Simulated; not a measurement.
# How long does CCSD(T) take for B4P3?

B4P3 has 7 atoms, and is taken here as neutral and with spin multiplicity 2. A run at the CCSD(T)/def2-SVP level (110 basis functions) finished in 6.5 s, on 4 threads of an AMD EPYC 9R45 (Zen 5), building on an earlier run.

Neighbour distances: P–P 2.30 Å, B–P 1.80 to 2.15 Å, B–B 1.56 to 1.89 Å. Single points, run with an electronic-structure code. Settings: unrestricted; no search from other starts; started from an earlier run. Each one ran with 4 threads of an AMD EPYC 9R45 (Zen 5).
- PBE-D4 (def2-TZVP, 235 functions; also forces): 2.0 s; energy −1122.84653 hartree, dipole 1.02 D
- revPBE-D4 (def2-TZVP, 235 functions): 1.8 s; energy −1123.27506 hartree
- r²SCAN-D4 (def2-TZVP, 235 functions): 3.8 s; energy −1123.31164 hartree
- CAM-B3LYP-D4 (def2-TZVP, 235 functions): 3.8 s; energy −1123.35841 hartree
- PBE0-D4 (def2-TZVP, 235 functions): 3.4 s; energy −1122.93384 hartree
- CCSD(T) (def2-SVP, 110 functions; 19 frozen orbitals): 6.5 s; energy −1121.16915 hartree, correlation energy −0.75649 hartree

No ratio to PBE-D4/def2-TZVP is drawn for the higher levels, since the runs differ in settings.

The CCSD(T)/def2-SVP run was launched with `dft run in.yaml --threads 4 --pin off --events-out ev --progress --plain --max-ram 4787MiB`.

Times are wall-clock times, each measured once on a shared host, where other jobs can slow it. The times of the program are those of a development build of December 2026. The results hold for the settings shown, and need not be converged.
